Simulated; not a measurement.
# K6ZnSe4: results and run times by method

The system is a periodic cell of composition K6ZnSe4. A run at the r²SCAN level (22 atoms, 3×3×4 k mesh) needed 3.3 min, on 1 thread of an AMD EPYC 7R13 (Zen 3).

Cell: 22 atoms, space group P6_3mc, edges of 10.193, 10.193 and 7.904 Å, angles of 90°, 90° and 120°, 32.33 Å³ per atom. Single points with forces and stress, run with an electronic-structure code. Settings: no spin polarisation.

| Method | Basis | k mesh | Gap (eV) | Pressure (GPa) | Largest force (eV/Å) | Wall time | Hardware | Notes |
| --- | --- | --- | --- | --- | --- | --- | --- | --- |
| PBE | PAW, 420 eV | 3×3×2 | 1.72 | 0.7 | 0.102 | 1.7 min | 1 thread, Intel Xeon at 2.7 GHz |  |
| r²SCAN | PAW, 500 eV | 3×3×4 | 2.11 | −0.1 | 0.024 | 3.3 min | 1 thread, AMD EPYC 7R13 (Zen 3) | also populations and field gradients |

No ratio is drawn from the two times, since the runs differ in hardware and settings.

The r²SCAN run was launched with `dft run input.yaml --threads 1 --pin off --max-ram 2560MiB --backend cpu --events-out ev --progress --plain --runs-dir out`.

Each time is the wall time of a single run on a host shared with other jobs, which makes it rough. The program was a development build of December 2026, and later builds may differ in speed. Gaps are read on the k mesh, which can miss the band edges. The results hold for the settings shown, and need not be converged.
